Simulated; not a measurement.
C5H8CuP at 9 levels of theory: results, times and hardware

C5H8CuP has 15 atoms, and is taken here as neutral and with spin multiplicity 1. A run at the CCSD(T)/def2-SVP level (159 basis functions) needed 12 s, on one NVIDIA H100 GPU and 2 threads of an AMD EPYC 7R13 (Zen 3), building on an earlier run. Every run below took under a minute.

Neighbour distances include: Cu–P 2.11 Å, Cu–C 2.19 Å, C–C 1.43 Å, P–H 1.43 Å. Single points, computed with an electronic-structure code. Settings: no search from other starts.

Method      Basis                      Energy (hartree)  Correlation energy (hartree)  HOMO–LUMO gap (eV)  Dipole (D)  Wall time  Hardware                                            Notes
PBE-D4      def2-TZVP (285 functions)  −2176.66678       –                             3.92                –           6.5 s      1 × NVIDIA H100 + 2 threads, AMD EPYC 7R13 (Zen 3)  started from an earlier run
r²SCAN-D4   def2-TZVP (285 functions)  −2177.16784       –                             4.25                3.37        6.5 s      1 × NVIDIA H100 + 2 threads, AMD EPYC 7R13 (Zen 3)  started from an earlier run; also forces
HF          6-31G (101 functions)      −2173.18308       –                             10.20               –           1.5 s      2 threads, AMD EPYC 7R13 (Zen 3)
LC-ωPBE     def2-TZVP (285 functions)  −2176.86547       –                             10.00               –           9.0 s      1 × NVIDIA H100 + 2 threads, AMD EPYC 7R13 (Zen 3)  started from an earlier run
PBE0-D4     def2-TZVP (285 functions)  −2176.70989       –                             5.72                –           6.0 s      1 × NVIDIA H100 + 2 threads, AMD EPYC 7R13 (Zen 3)  started from an earlier run
r²SCANh-D4  def2-TZVP (285 functions)  −2177.13264       –                             4.93                –           8.5 s      1 × NVIDIA H100 + 2 threads, AMD EPYC 7R13 (Zen 3)  started from an earlier run
MP2         def2-TZVP (285 functions)  −2175.15940       −1.45265                      –                   –           9.0 s      1 × NVIDIA H100 + 2 threads, AMD EPYC 7R13 (Zen 3)  19 frozen orbitals; started from an earlier run
RPA@PBE     def2-TZVP (285 functions)  −2175.74236       −2.14239                      –                   –           10 s       1 × NVIDIA H100 + 2 threads, AMD EPYC 7R13 (Zen 3)  19 frozen orbitals; started from an earlier run
CCSD(T)     def2-SVP (159 functions)   −2174.37162       −1.21992                      –                   –           12 s       1 × NVIDIA H100 + 2 threads, AMD EPYC 7R13 (Zen 3)  19 frozen orbitals; started from an earlier run

No ratio to PBE-D4/def2-TZVP is drawn for the higher levels, because of different settings or a start from an earlier run.

The CCSD(T)/def2-SVP run was launched with:
    dft run in.yaml --threads 2 --pin off --events-out ev --progress --plain --max-ram 32768MiB --backend cuda --devices 0, --max-vram 18GiB

Each time is the wall time of a single run on a shared host, where other jobs can slow it. Other jobs may have used the GPU too. The program was a development build of December 2026, and later builds may differ in speed. Results belong to these settings; their convergence is not shown here.
